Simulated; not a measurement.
# How long does CCSD(T) take for CNaO?

CNaO (SMILES [C-]#[O+].[Na+]) has 3 atoms, and is taken here with a charge of +1 and with spin multiplicity 1. A run at the CCSD(T)/def2-TZVPPD level (112 basis functions) finished in 2.8 s, on 2 threads of an Intel Xeon Platinum 8488C (Sapphire Rapids).

Neighbour distances: C–O 1.11 Å. No bond of normal length joins Na and CO, which come within 3.22 Å. Single points, run with an electronic-structure code. Settings: def2-TZVPPD (112 functions). Each run used 2 threads of an Intel Xeon Platinum 8488C (Sapphire Rapids).

| Method | Energy (hartree) | Correlation energy (hartree) | HOMO–LUMO gap (eV) | Wall time | Notes |
| --- | --- | --- | --- | --- | --- |
| PBE-D4 | −275.21288 | – | – | 0.65 s |  |
| r²SCAN-D4 | −275.36668 | – | – | 1.1 s |  |
| B3LYP-D4 | −275.46992 | – | – | 0.90 s |  |
| PBE0-D4 | −275.22593 | – | 9.27 | 0.85 s |  |
| ωB97M-V | −275.41900 | – | – | 2.6 s |  |
| CCSD(T) | −275.00808 | −0.54219 | – | 2.8 s | 3 frozen orbitals |

At the same numerical settings on the same kind of machine, ωB97M-V took about 2.5 times as long as r²SCAN-D4, and CCSD(T) about 2.7 times. No ratio to r²SCAN-D4 is drawn for B3LYP-D4 or PBE0-D4, because of a very short run.

The CCSD(T) run was launched with `dft run in.yaml --threads 2 --pin off --events-out ev --progress --plain --max-ram 5222MiB`.

Times are wall-clock times, each measured once on a host shared with other jobs, which makes it rough. The times of the program are those of a development build of December 2026. Unless noted, its times include a search for a lower state from other starts. The results hold for the settings shown, and need not be converged.
